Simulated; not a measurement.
# C2HKO: results and run times by method

C2HKO has 5 atoms, and is taken here as neutral and with spin multiplicity 1. A run at the CCSD(T)/def2-TZVPP level (140 basis functions) finished in 27 s, on 2 threads of an Intel Xeon at 2.5 GHz (Skylake/Cascade Lake). Every run below took under a minute.

Neighbour distances include: K–O 2.64 Å, K–C 2.62 to 2.85 Å, C–O 1.22 Å, C–C 1.25 Å. Single points, run with an electronic-structure code. Hardware for each run: 2 threads of an Intel Xeon at 2.5 GHz (Skylake/Cascade Lake).

| Method | Basis | Energy (hartree) | Correlation energy (hartree) | HOMO–LUMO gap (eV) | Dipole (D) | Wall time | Notes |
| --- | --- | --- | --- | --- | --- | --- | --- |
| PBE0 | def2-TZVPD (159 functions) | −751.65918 | – | 3.71 | 8.57 | 5.7 s | also forces |
| CCSD(T) | def2-TZVPP (140 functions) | −751.12161 | −0.75299 | – | – | 27 s | 8 frozen orbitals |

No cost ratio is given, since the runs differ in settings.

Another geometry was used too. Neighbour distances include: K–O 2.18 Å, K–C 2.46 to 2.93 Å, C–O 1.22 Å, C–C 1.24 Å. Single point, run with an electronic-structure code. Settings: def2-SVP (71 functions); no search from other starts. r²SCAN-D4 took 2.2 s on 2 threads of an Intel Xeon at 2.5 GHz (Skylake/Cascade Lake). Result: energy −751.61793 hartree.

The CCSD(T)/def2-TZVPP run was launched with `dft run input.yaml --threads 2 --pin off --max-ram 4350MiB --events-out events.jsonl --progress --plain --runs-dir runs`.

Times are wall-clock times, each measured once on a shared host, where other jobs can slow it. The times of the program are those of a development build of December 2026. Unless noted, its times include a search for a lower state from other starts. The results hold for the settings shown, and need not be converged.
